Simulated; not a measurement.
# C2H3BeP: results and run times by method

C2H3BeP has 7 atoms, and is taken here as neutral and with spin multiplicity 3, which need not be its ground state. A run at the PBE0/def2-TZVPD level (166 basis functions) finished in 29 s, on 2 threads of an Intel Xeon at 2.5 GHz (Skylake/Cascade Lake). Every run below took under a minute.

Neighbour distances include: C–P 1.61 Å, Be–P 2.20 Å, C–C 1.37 Å, Be–C 1.76 to 1.96 Å. Single point, run with an electronic-structure code. Settings: def2-TZVPD (166 functions); unrestricted. PBE0 took 29 s on 2 threads of an Intel Xeon at 2.5 GHz (Skylake/Cascade Lake). Result: energy −433.73866 hartree.

Another geometry was used too. Neighbour distances include: C–P 1.59 Å, Be–P 2.38 Å, C–C 1.38 Å, Be–C 1.81 to 1.86 Å. Single point, run with an electronic-structure code. Settings: def2-SVP (70 functions); unrestricted; no search from other starts. r²SCAN-D4 took 8.2 s on 2 threads of an Intel Xeon at 2.5 GHz (Skylake/Cascade Lake). Result: energy −433.66763 hartree.

The PBE0/def2-TZVPD run was launched with `dft run input.yaml --threads 2 --pin off --max-ram 4350MiB --events-out events.jsonl --progress --plain --runs-dir runs`.

Each time is the wall time of a single run on a shared host, where other jobs can slow it. The times of the program are those of a development build of December 2026. Unless noted, its times include a search for a lower state from other starts. The results hold for the settings shown, and need not be converged.
